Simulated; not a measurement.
# How long does PBE0 take for C2H4Cl2Si?

C2H4Cl2Si has 9 atoms, and is taken here with a charge of +1 and with spin multiplicity 2. A run at the PBE0/def2-TZVPD level (245 basis functions) took 2.8 min, on 2 threads of an AMD EPYC (Zen 3). Every run below took under five minutes.

Neighbour distances include: Si–Cl 2.05 Å, Si–C 1.84 Å, C–C 1.33 Å, Si–H 1.48 Å. Single point with forces, computed with an electronic-structure code. Settings: 6-31G* (90 functions); unrestricted. ωB97X took 5.5 s on 4 threads of an AMD EPYC 9R45 (Zen 5). Result: energy −1288.11084 hartree.

Another geometry was used too. Neighbour distances include: Si–Cl 2.07 Å, Si–C 1.85 Å, C–C 1.34 Å, Si–H 1.48 Å. Single point, run with an electronic-structure code. Settings: def2-TZVPD (245 functions); unrestricted. PBE0 took 2.8 min on 2 threads of an AMD EPYC (Zen 3). Result: energy −1287.75692 hartree.

The PBE0/def2-TZVPD run was launched with `dft run input.yaml --threads 2 --pin off --max-ram 4350MiB --events-out events.jsonl --progress --plain --runs-dir runs`.

Each time is the wall time of a single run on a shared host, where other jobs can slow it. The times of the program are those of a development build of December 2026. Unless noted, its times include a search for a lower state from other starts. The results hold for the settings shown, and need not be converged.
